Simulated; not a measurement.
What PBE and HSE06 cost for Ga9N9

The system is a supercell of composition Ga9N9. A run at the HSE06 level (18 atoms, 9×9×1 k mesh) finished in 80 s, on one NVIDIA H100 GPU and 2 threads of an AMD EPYC 7R13 (Zen 3). Every run below took under five minutes.

Cell: 18 atoms, edges of 3.217, 3.217 and 23.636 Å, angles of 90°, 90° and 120°, 11.77 Å³ per atom. Single points, computed with an electronic-structure code. Settings: plane waves to 420 eV with PAW (an earlier set); no spin polarisation. Each run used one NVIDIA H100 GPU and 2 threads of an AMD EPYC 7R13 (Zen 3).

Method  k mesh   Gap (eV)  Wall time  Notes
PBE     15×15×2  1.54      50 s       also forces
HSE06   9×9×1    2.75      80 s

No cost ratio is given, since the runs differ in settings. A busy host probably lengthened the run of HSE06.

Each time is the wall time of a single run on a host shared with other jobs, which makes it rough. Other jobs may have used the GPU too. The program was a development build of December 2026, and later builds may differ in speed. Gaps lie between the cell's highest filled and lowest empty level on the k mesh. Results belong to these settings; their convergence is not shown here.
